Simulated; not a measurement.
# Timings for Si4H4: PBE, CCSD(T) and more

Si4H4 has 8 atoms, and is taken here as neutral and with spin multiplicity 1. A run at the CCSD(T)/def2-TZVPP level (224 basis functions) took 14 s, on 4 threads of an Intel Xeon 6975P-C (Granite Rapids), building on an earlier run. Every run below took under a minute.

Neighbour distances: Si–Si 2.28 to 2.60 Å, Si–H 1.52 to 1.53 Å. Single points, run with an electronic-structure code. Settings: no search from other starts; started from an earlier run. Each one ran with 4 threads of an Intel Xeon 6975P-C (Granite Rapids).

| Method | Basis | Energy (hartree) | Correlation energy (hartree) | HOMO–LUMO gap (eV) | Dipole (D) | Wall time | Notes |
| --- | --- | --- | --- | --- | --- | --- | --- |
| PBE-D4 | def2-TZVP (172 functions) | −1159.73938 | – | 1.74 | 0.92 | 0.95 s | also forces |
| B97M-V | def2-TZVP (172 functions) | −1160.02858 | – | 1.95 | – | 2.8 s |  |
| r²SCAN-D4 | def2-TZVP (172 functions) | −1160.20958 | – | 1.89 | – | 1.4 s |  |
| PBE0-D4 | def2-TZVP (172 functions) | −1159.83481 | – | 3.07 | – | 1.1 s |  |
| B2PLYP | def2-TZVP (172 functions) | −1159.81089 | – | – | – | 2.1 s | 20 frozen orbitals |
| CCSD(T) | def2-TZVPP (224 functions) | −1158.51199 | −0.55906 | – | – | 14 s | 20 frozen orbitals |

No ratio to PBE-D4/def2-TZVP is drawn for the higher levels, since the runs differ in settings.

The CCSD(T)/def2-TZVPP run was launched with `dft run in.yaml --threads 4 --pin off --events-out ev --progress --plain --max-ram 4787MiB`.

Times are wall-clock times, each measured once on a shared host, where other jobs can slow it. The times of the program are those of a development build of December 2026. Results belong to these settings; their convergence is not shown here.
